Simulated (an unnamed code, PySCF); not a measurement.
# C2H9ClSi2 at 10 levels of theory: results, times and hardware

C2H9ClSi2 (SMILES [SiH3]CC[SiH2]Cl) has 14 atoms, and is taken here as neutral and with spin multiplicity 1. A run at the CCSD(T)/def2-TZVPP level (314 basis functions) took 6.0 s in the unnamed code, on one NVIDIA H100 GPU and 2 threads of an AMD EPYC 7R13 (Zen 3).

Neighbour distances include: Si–Cl 2.06 Å, Si–C 1.87 to 1.88 Å, C–C 1.53 Å, Si–H 1.48 to 1.49 Å. Single points, run with the unnamed code. Each run used one NVIDIA H100 GPU and 2 threads of an AMD EPYC 7R13 (Zen 3).

| Method | Basis | Energy (hartree) | Correlation energy (hartree) | HOMO–LUMO gap (eV) | Dipole (D) | Wall time | Notes |
| --- | --- | --- | --- | --- | --- | --- | --- |
| PBE-D4 | def2-TZVPP (314 functions) | −1120.32047 | – | 6.47 | 1.78 | 2.6 s | also forces |
| r²SCAN-D4 | def2-TZVPP (314 functions) | −1120.79171 | – | 7.17 | 1.83 | 2.9 s | also forces |
| PBE0-D4 | def2-TZVPP (314 functions) | −1120.43682 | – | 8.62 | – | 2.5 s |  |
| ωB97M-V | def2-TZVPP (314 functions) | −1120.80120 | – | 12.49 | 1.80 | 5.5 s | also forces |
| ωB97X-V | def2-TZVPP (314 functions) | −1120.74749 | – | 12.98 | – | 4.0 s |  |
| B2PLYP | def2-TZVPP (314 functions) | −1120.46992 | – | – | – | 3.2 s | 17 frozen orbitals |
| MP2 | def2-QZVPP (594 functions) | −1119.35042 | −0.85639 | – | – | 4.3 s | 17 frozen orbitals |
| CCSD(T) | def2-TZVPP (314 functions) | −1119.36403 | −0.90468 | – | – | 6.0 s | 17 frozen orbitals |

No ratio to PBE-D4/def2-TZVPP is drawn for the higher levels, because of different settings or a GPU on a shared host.

Another geometry was used too. Neighbour distances include: Si–Cl 2.08 Å, Si–C 1.88 to 1.89 Å, C–C 1.53 Å, Si–H 1.49 to 1.50 Å. NMR calculations, computed with PySCF 2.14.0 (with in-house routines). Settings: pcSseg-1 (151 functions); density fitting. Each one ran with 1 thread of an Arm Neoverse V1.

| Method | Mean C shielding (ppm) | Mean H shielding (ppm) | HOMO–LUMO gap (eV) |
| --- | --- | --- | --- |
| PBE | 171.3 | 28.18 | 6.50 |
| PBE0 | 177.5 | 28.37 | 8.67 |

The CCSD(T)/def2-TZVPP run was launched with `dft run in.yaml --threads 2 --pin off --events-out ev --progress --plain --max-ram 22528MiB --backend cuda --devices 0, --max-vram 18GiB`.

Times are wall-clock times, each measured once on a host shared with other jobs, which makes it rough. Other jobs may have used the GPU too. The unnamed code was a development build of December 2026, and later builds may differ in speed. Unless noted, its times include a search for a lower state from other starts. Results belong to these settings; their convergence is not shown here.
